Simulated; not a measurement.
What PBE and PBE0 cost for C10H21AgS

C10H21AgS has 33 atoms, and is taken here with a charge of +1 and with spin multiplicity 2. A run at the PBE0-D4/def2-SVP level (294 basis functions) took 27 s, on 4 threads of an Arm Neoverse V2. Every run below took under a minute.

Neighbour distances: Ag–S 2.34 Å, C–S 1.84 Å, C–C 1.53 to 1.54 Å, C–H 1.11 to 1.12 Å. Single points, run with an electronic-structure code. Settings: def2-SVP (294 functions); unrestricted; no search from other starts; core potential. Hardware for each run: 4 threads of an Arm Neoverse V2.

Method     Energy (hartree)  Wall time  Notes
PBE-D4     −937.50444        17 s       started from an earlier run
revPBE-D4  −938.14892        17 s       started from an earlier run
PBE0-D4    −937.59742        27 s

No ratio to PBE-D4 is drawn for PBE0-D4, since the runs differ in settings.

The PBE0-D4 run was launched with:
    dft run in.yaml --threads 4 --pin off --events-out ev --progress --plain --max-ram 6963MiB

Times are wall-clock times, each measured once on a host shared with other jobs, which makes it rough. The times of the program are those of a development build of December 2026. Results belong to these settings; their convergence is not shown here.
